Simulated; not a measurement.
What RPA@HF and CCSD cost for C3H4N2

C3H4N2 (SMILES CC(=N)C#N) has 9 atoms, and is taken here as neutral and with spin multiplicity 3, which need not be its ground state. A run at the CCSD/6-31++G** level (114 basis functions) needed 92 s, on 2 threads of an AMD EPYC 7B13 (Zen 3).

Neighbour distances: C–N 1.15 to 1.27 Å, C–C 1.45 to 1.50 Å, N–H 1.02 Å, C–H 1.09 Å. Single point, run with an electronic-structure code. Settings: aug-cc-pVDZ (151 functions); unrestricted. RPA@HF (5 frozen orbitals) took 21 s on 2 threads of an AMD EPYC 7B13 (Zen 3). Result: energy −225.46879 hartree, correlation energy −0.76154 hartree.

Another geometry was used too. Neighbour distances: C–N 1.10 to 1.21 Å, C–C 1.39 to 1.44 Å, N–H 0.98 Å, C–H 1.05 Å. The geometry need not be a minimum. Single point, computed with an electronic-structure code. Settings: 6-31++G** (114 functions); unrestricted. CCSD (5 frozen orbitals) took 92 s on 2 threads of an AMD EPYC 7B13 (Zen 3). Result: energy −225.36437 hartree, correlation energy −0.70892 hartree.

The CCSD/6-31++G** run was launched with:
    dft run in.yaml --threads 2 --pin off --events-out ev --progress --plain --max-ram 4352MiB

Times are wall-clock times, each measured once on a shared host, where other jobs can slow it. The times of the program are those of a development build of December 2026. Unless noted, its times include a search for a lower state from other starts. Results belong to these settings; their convergence is not shown here.
